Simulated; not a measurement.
# C3HNNa: results and run times by method

C3HNNa (SMILES [Na][N]=c1[c]c1) has 6 atoms, and is taken here as neutral and with spin multiplicity 2. A run at the r²SCAN-D4/def2-SVP level (76 basis functions) took 2.6 s, on 2 threads of an Arm Neoverse V1.

Neighbour distances: Na–N 2.07 Å, C–N 1.20 Å, C–C 1.33 to 1.49 Å, C–H 1.07 Å. Single points, run with an electronic-structure code. Settings: unrestricted. Each one ran with 2 threads of an Arm Neoverse V1.
- r²SCAN-D4 (def2-SVP, 76 functions; no search from other starts): 2.6 s; energy −331.49875 hartree
- HF (STO-3G, 30 functions): 0.22 s; energy −326.19844 hartree

No ratio is drawn from the two times, since the runs differ in settings.

The r²SCAN-D4/def2-SVP run was launched with `dft run input.yaml --threads 2 --pin off --max-ram 4350MiB --events-out events.jsonl --progress --plain --runs-dir runs`.

Each time is the wall time of a single run on a host shared with other jobs, which makes it rough. The program was a development build of December 2026, and later builds may differ in speed. Unless noted, its times include a search for a lower state from other starts. The results hold for the settings shown, and need not be converged.
